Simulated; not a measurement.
# The cost of calculations on C6PN3H12

The system is a periodic cell of composition C6PN3H12. A run at the PBE0 level (22 atoms, 2×2×2 k mesh) took 77 s, on 6 threads of an AMD EPYC 7R43 (Zen 3). Every run below took under five minutes.

Starting cell: 22 atoms, space group R3m, edges of 6.024 Å, angles of 105.9°, 8.50 Å³ per atom. Relaxations of cell and atoms, computed with an electronic-structure code. Settings: a 4×4×4 k mesh; no spin polarisation. Each run used 6 threads of an AMD EPYC 7R43 (Zen 3).

| Method | Basis | Relaxed volume (Å³/atom) | Gap (eV) | Wall time |
| --- | --- | --- | --- | --- |
| LDA | PAW (an earlier set), 420 eV | 7.37 | 3.43 | 30 s |
| PBE | PAW (an earlier set), 420 eV | 10.13 | 3.78 | 41 s |
| r²SCAN | PAW (an earlier set), 500 eV | 8.55 | 4.16 | 31 s |

No ratio to PBE is drawn for r²SCAN, since the runs differ in settings.

Another cell: 22 atoms, space group R3m, edges of 6.027 Å, angles of 105.8°, 8.55 Å³ per atom. Single point with forces, stress, DOS, Bader charges, populations and fields on a grid, computed with an electronic-structure code. Settings: plane waves to 420 eV with PAW (an earlier set); a 2×2×2 k mesh; no spin polarisation. PBE0 took 77 s on 6 threads of an AMD EPYC 7R43 (Zen 3). Result: gap 5.86 eV, pressure −0.9 GPa, largest force 0.389 eV/Å.

The PBE0 run was launched with `dft run input.yaml --threads 6 --pin off --max-ram 14336MiB --backend cpu --events-out ev --progress --plain --runs-dir out`.

Each time is the wall time of a single run on a shared host, where other jobs can slow it. The program was a development build of December 2026, and later builds may differ in speed. Gaps are read on the k mesh, which can miss the band edges. The results hold for the settings shown, and need not be converged.
